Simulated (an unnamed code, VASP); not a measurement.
# Co2Cl: results and run times by method

The system is a crystal of composition Co2Cl. A relaxation of cell and atoms at the r²SCAN level (6 atoms, 6×6×6 k mesh) took 3.1 min in the unnamed code, on 1 thread of an Intel Xeon Platinum 8488C (Sapphire Rapids).

Starting cell: 6 atoms, space group Fd-3m, edges of 6.817 Å, angles of 60°, 37.33 Å³ per atom. Relaxation of cell and atoms, run with the unnamed code. Further output: populations. Settings: plane waves to 500 eV with PAW; a 6×6×6 k mesh; spin-polarised. r²SCAN took 3.1 min on 1 thread of an Intel Xeon Platinum 8488C (Sapphire Rapids). Result: relaxed volume 37.36 Å³/atom, no gap, net moment 6.00 μB.

Starting cell: 6 atoms, space group Fd-3m, edges of 5.080 Å, angles of 60°, 15.45 Å³ per atom. Relaxation of cell and atoms, computed with VASP 6.6.1. Further output: populations. Settings: plane waves to 600 eV with PAW (Cl, Co); a 10×10×10 k mesh; spin-polarised; PBE. Result: relaxed volume 15.10 Å³/atom, no gap, net moment 9.61 μB.

The r²SCAN run was launched with `dft run input.yaml --threads 1 --pin off --max-ram 2560MiB --backend cpu --events-out ev --progress --plain --runs-dir out`.

Each time is the wall time of a single run on a host shared with other jobs, which makes it rough. The unnamed code was a development build of December 2026, and later builds may differ in speed. With spin, its times can include a search for a lower state. Some runs may not have reached the lowest state. Results belong to these settings; their convergence is not shown here.
